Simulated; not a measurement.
# What PBE and CCSD(T) cost for Pb2O2

Pb2O2 has 4 atoms, and is taken here as neutral and with spin multiplicity 5, which need not be its ground state. A run at the CCSD(T)/def2-TZVPP level (162 basis functions) finished in 48 s, on 4 threads of an Arm Neoverse V1, building on an earlier run. Every run below took under a minute.

Neighbour distances: Pb–O 2.37 Å. Single points, run with an electronic-structure code. Settings: unrestricted; no search from other starts; core potential; started from an earlier run. Each run used 4 threads of an Arm Neoverse V1.

| Method | Basis | Energy (hartree) | Correlation energy (hartree) | Wall time | Notes |
| --- | --- | --- | --- | --- | --- |
| PBE-D4 | def2-TZVP (162 functions) | −536.05212 | – | 20 s |  |
| r²SCAN-D4 | def2-TZVP (162 functions) | −536.25468 | – | 36 s |  |
| HF | def2-TZVP (162 functions) | −533.41831 | – | 7.5 s |  |
| LC-ωPBE | def2-TZVP (162 functions) | −536.09101 | – | 9.5 s |  |
| PBE0-D4 | def2-TZVP (162 functions) | −535.98007 | – | 10 s |  |
| MP2 | def2-TZVP (162 functions) | −534.54231 | −1.12399 | 4.8 s | 10 frozen orbitals |
| CCSD(T) | def2-TZVPP (162 functions) | −534.54164 | −1.12333 | 48 s | 10 frozen orbitals |

No ratio to PBE-D4/def2-TZVP is drawn for the higher levels, because of different settings or a start from an earlier run.

The CCSD(T)/def2-TZVPP run was launched with `dft run in.yaml --threads 4 --pin off --events-out ev --progress --plain --max-ram 4787MiB`.

Times are wall-clock times, each measured once on a shared host, where other jobs can slow it. The program was a development build of December 2026, and later builds may differ in speed. Results belong to these settings; their convergence is not shown here.
